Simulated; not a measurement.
AlF6: results and run times by method

AlF6 has 7 atoms, and is taken here with a charge of −3 and with spin multiplicity 3, which need not be its ground state. A run at the PBE0-D4/def2-TZVPD level (283 basis functions) finished in 85 s, on 4 threads of an Intel Xeon at 2.5 GHz. Every run below took under five minutes.

Neighbour distances: Al–F 1.90 Å. Single points, computed with an electronic-structure code. Settings: def2-TZVPD (283 functions); unrestricted; no search from other starts. Each one ran with 4 threads of an Intel Xeon at 2.5 GHz.

Method     Energy (hartree)  Wall time  Notes
PBE-D4     −841.03696        45 s       started from an earlier run
r²SCAN-D4  −841.44906        58 s       started from an earlier run
PBE0-D4    −840.99626        85 s

No ratio to PBE-D4 is drawn for r²SCAN-D4 or PBE0-D4, because of different settings or a start from an earlier run. The highest filled level lies above zero in at least one run, where the extra charge is then held only by the finite basis.

The PBE0-D4 run was launched with:
    dft run in.yaml --threads 4 --pin off --events-out ev --progress --plain --max-ram 4787MiB

Times are wall-clock times, each measured once on a host shared with other jobs, which makes it rough. The times of the program are those of a development build of December 2026. Results belong to these settings; their convergence is not shown here.
